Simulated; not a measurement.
# C3H5ClF2: results and run times by method

C3H5ClF2 (SMILES CC(F)(F)CCl) has 11 atoms, and is taken here as neutral and with spin multiplicity 3, which need not be its ground state. A run at the PBE0/def2-SVPD level (173 basis functions) finished in 27 s, on 2 threads of an Arm Neoverse V2.

Neighbour distances: C–Cl 1.77 Å, C–F 1.36 Å, C–C 1.50 to 1.52 Å, C–H 1.10 Å. Single point, computed with an electronic-structure code. Settings: def2-SVPD (173 functions); unrestricted. PBE0 took 27 s on 2 threads of an Arm Neoverse V2. Result: energy −776.14102 hartree.

Another geometry was used too. Neighbour distances: C–Cl 1.78 Å, C–F 1.36 to 1.37 Å, C–C 1.51 to 1.53 Å, C–H 1.09 Å. Single point, run with an electronic-structure code. Settings: def2-SVP (113 functions); unrestricted; no search from other starts. r²SCAN-D4 took 11 s on 2 threads of an Arm Neoverse V2. Result: energy −776.39771 hartree.

The PBE0/def2-SVPD run was launched with `dft run input.yaml --threads 2 --pin off --max-ram 4350MiB --events-out events.jsonl --progress --plain --runs-dir runs`.

Each time is the wall time of a single run on a host shared with other jobs, which makes it rough. The program was a development build of December 2026, and later builds may differ in speed. Unless noted, its times include a search for a lower state from other starts. The results hold for the settings shown, and need not be converged.
